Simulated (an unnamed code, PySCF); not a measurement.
# C5H10O at 4 levels of theory: results, times and hardware

C5H10O (SMILES COC1CC1C) has 16 atoms, and is taken here as neutral and with spin multiplicity 1. A run at the CCSD(T)/def2-SVP level (134 basis functions) finished in 33 s in the unnamed code, on 2 threads of an Intel Xeon at 2.7 GHz.

Neighbour distances: C–O 1.40 to 1.41 Å, C–C 1.50 to 1.52 Å, C–H 1.10 to 1.12 Å. Single points, computed with the unnamed code. Each run used 2 threads of an Intel Xeon at 2.7 GHz.

| Method | Basis | Energy (hartree) | Correlation energy (hartree) | Wall time | Notes |
| --- | --- | --- | --- | --- | --- |
| MP2 | def2-TZVPP (326 functions) | −271.16794 | −1.09582 | 13 s | 6 frozen orbitals |
| CCSD(T) | def2-SVP (134 functions) | −270.75655 | −0.98415 | 33 s | 6 frozen orbitals |

No cost ratio is given, since the runs differ in settings.

Another geometry was used too. Neighbour distances: C–O 1.39 to 1.41 Å, C–C 1.50 to 1.51 Å, C–H 1.08 to 1.10 Å. TDDFT calculation with polarisability and fields on a grid, run with PySCF 2.14.0 (with in-house routines). Settings: def2-SVPD (203 functions); density fitting; PBE0 (6 singlets and 2 triplets). Result: lowest singlet excitation 6.81 eV, HOMO–LUMO gap 7.99 eV.

Neighbour distances: C–O 1.39 to 1.41 Å, C–C 1.50 to 1.51 Å, C–H 1.08 to 1.10 Å. Single point, computed with the unnamed code. Settings: def2-SVP (134 functions); no search from other starts. r²SCAN-D4 took 2.2 s on 2 threads of an Intel Xeon at 2.7 GHz. Result: energy −271.36410 hartree, HOMO–LUMO gap 7.63 eV.

The CCSD(T)/def2-SVP run was launched with `dft run input.yaml --threads 2 --pin off --max-ram 5220MiB --events-out events.jsonl --progress --plain --runs-dir runs`.

Times are wall-clock times, each measured once on a host shared with other jobs, which makes it rough. The times of the unnamed code are those of a development build of December 2026. Unless noted, its times include a search for a lower state from other starts. The results hold for the settings shown, and need not be converged.
